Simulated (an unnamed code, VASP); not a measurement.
# The cost of calculations on K2LiAlF6

The system is a crystal of composition K2LiAlF6. A run at the HSE06 level (10 atoms, 4×4×4 k mesh) finished in 76 s in the unnamed code, on 4 threads of an Arm Neoverse V2.

Cell: 10 atoms, space group Fm-3m, edges of 5.526 Å, angles of 60°, 11.93 Å³ per atom. Single points with forces and stress, run with the unnamed code. Settings: no spin polarisation.
- PBE (plane waves to 420 eV with PAW; 6×6×6 mesh; also bands on a path): 3.0 s on 2 threads of an Arm Neoverse V1; gap 7.94 eV, pressure 4.4 GPa, largest force 0.248 eV/Å
- r²SCAN (plane waves to 500 eV with PAW; 6×6×6 mesh): 5.8 s on 2 threads of an Arm Neoverse V1; gap 8.90 eV, pressure 0.0 GPa, largest force 0.002 eV/Å
- HSE06 (plane waves to 420 eV with PAW (an earlier set); 4×4×4 mesh; also bands on a path, DOS, Bader charges, populations and fields on a grid): 76 s on 4 threads of an Arm Neoverse V2; gap 10.22 eV, pressure 1.3 GPa, largest force 0.067 eV/Å
- PBE0 (plane waves to 420 eV with PAW (an earlier set); 4×4×4 mesh; also DOS, Bader charges, populations and fields on a grid): 27 s on 4 threads of an Arm Neoverse V2; gap 10.99 eV, pressure 1.2 GPa, largest force 0.068 eV/Å

No ratio to PBE is drawn for r²SCAN, HSE06 or PBE0, since the runs differ in hardware or settings.

Starting cell: 10 atoms, space group Fm-3m, edges of 5.545 Å, angles of 60°, 12.06 Å³ per atom. Relaxations of cell and atoms, run with VASP 6.6.1. Settings: a 6×6×6 k mesh; no spin polarisation.
- PBEsol (plane waves to 600 eV with PAW (Al, F, K_sv, Li_sv)): relaxed volume 11.98 Å³/atom, gap 7.70 eV
- r²SCAN (plane waves to 830 eV with PAW (Al, F, K_sv, Li_sv)): relaxed volume 11.90 Å³/atom, gap 8.94 eV

The HSE06 run was launched with `dft run input.yaml --threads 4 --pin off --max-ram 10240MiB --backend cpu --events-out ev --progress --plain --runs-dir out`.

Each time is the wall time of a single run on a host shared with other jobs, which makes it rough. The unnamed code was a development build of December 2026, and later builds may differ in speed. Gaps are read on the k mesh, which can miss the band edges. The results hold for the settings shown, and need not be converged.
